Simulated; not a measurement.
How long does CCSD(T) take for MgSiNH4OF?

MgSiNH4OF has 9 atoms, and is taken here as neutral and with spin multiplicity 1. A run at the CCSD(T)/def2-SVP level (98 basis functions) finished in 10 s, on 2 threads of an Arm Neoverse V1. Every run below took under a minute.

Neighbour distances include: Mg–Si 2.78 Å, Si–F 1.63 Å, Si–O 1.73 Å, Si–N 1.66 Å. Single points, run with an electronic-structure code. Each one ran with 2 threads of an Arm Neoverse V1.

Method   Basis                       Energy (hartree)  Correlation energy (hartree)  Wall time  Notes
MP2      def2-TZVPP (223 functions)  −720.95662        −1.02898                      5.1 s      9 frozen orbitals
CCSD(T)  def2-SVP (98 functions)     −720.17638        −0.72347                      10 s       9 frozen orbitals

No ratio is drawn from the two times, since the runs differ in settings.

Another geometry was used too. Neighbour distances include: Mg–Si 2.60 Å, Si–F 1.63 Å, Si–O 1.71 Å, Si–N 1.66 Å. Single point, computed with an electronic-structure code. Settings: def2-SVP (98 functions); no search from other starts. r²SCAN-D4 took 2.2 s on 2 threads of an Arm Neoverse V1. Result: energy −721.45148 hartree.

The CCSD(T)/def2-SVP run was launched with:
    dft run input.yaml --threads 2 --pin off --max-ram 4350MiB --events-out events.jsonl --progress --plain --runs-dir runs

Each time is the wall time of a single run on a host shared with other jobs, which makes it rough. The program was a development build of December 2026, and later builds may differ in speed. Unless noted, its times include a search for a lower state from other starts. The results hold for the settings shown, and need not be converged.
